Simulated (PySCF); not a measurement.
Timings for C6H9O3: CAM-B3LYP, HSE06 and more

C6H9O3 (SMILES [O-]C(O)(O)C1=CCCC1) has 18 atoms, and is taken here with a charge of −1 and with spin multiplicity 1. A run at the HSE06/cc-pVDZ level (171 basis functions) finished in 27 s in PySCF, on 1 thread of an Arm Neoverse V2. Every run below took under a minute.

Neighbour distances: C–O 1.30 to 1.46 Å, C–C 1.34 to 1.54 Å, O–H 0.96 to 0.97 Å, C–H 1.09 to 1.11 Å. Single points, computed with PySCF 2.14.0 (with in-house routines). Settings: density fitting. Hardware for each run: 1 thread of an Arm Neoverse V2.

Method        Basis                        Energy (hartree)  HOMO–LUMO gap (eV)  Wall time
CAM-B3LYP     ma-def2-SVP (207 functions)  −459.23288        6.70                16 s
HSE06         cc-pVDZ (171 functions)      −459.28520        5.15                27 s
ωB97X-D3(BJ)  ma-def2-SVP (207 functions)  −459.60130        8.47                15 s

No ratio to CAM-B3LYP/ma-def2-SVP is drawn for HSE06/cc-pVDZ, since the runs differ in settings.

Each time is the wall time of a single run on a shared host, where other jobs can slow it. The results hold for the settings shown, and need not be converged.
